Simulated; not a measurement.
# SnSiNHF2: results and run times by method

SnSiNHF2 has 6 atoms, and is taken here as neutral and with spin multiplicity 1. A run at the CCSD(T)/def2-SVP level (91 basis functions) finished in 15 s, on 1 thread of an Intel Xeon Platinum 8259CL (Cascade Lake). Every run below took under a minute.

Neighbour distances include: Sn–F 1.97 Å, Sn–N 2.08 Å, Si–F 1.66 Å, Si–N 1.75 Å. Single points, run with an electronic-structure code. Settings: core potential. Hardware for each run: 1 thread of an Intel Xeon Platinum 8259CL (Cascade Lake).

| Method | Basis | Energy (hartree) | Correlation energy (hartree) | Wall time | Notes |
| --- | --- | --- | --- | --- | --- |
| MP2 | def2-TZVPP (199 functions) | −757.55842 | −1.11473 | 13 s | 12 frozen orbitals |
| CCSD(T) | def2-SVP (91 functions) | −756.75269 | −0.75282 | 15 s | 12 frozen orbitals |

No ratio is drawn from the two times, since the runs differ in settings.

Another geometry was used too. Neighbour distances include: Sn–F 2.08 Å, Sn–N 2.12 Å, Si–F 1.66 Å, Si–N 1.70 Å. Single point, run with an electronic-structure code. Settings: def2-SVP (91 functions); no search from other starts; core potential. r²SCAN-D4 took 3.3 s on 1 thread of an Intel Xeon Platinum 8259CL (Cascade Lake). Result: energy −758.57548 hartree, HOMO–LUMO gap 2.46 eV.

The CCSD(T)/def2-SVP run was launched with `dft run input.yaml --threads 1 --pin off --max-ram 2610MiB --events-out events.jsonl --progress --plain --runs-dir runs`.

Each time is the wall time of a single run on a shared host, where other jobs can slow it. The times of the program are those of a development build of December 2026. Unless noted, its times include a search for a lower state from other starts. Results belong to these settings; their convergence is not shown here.
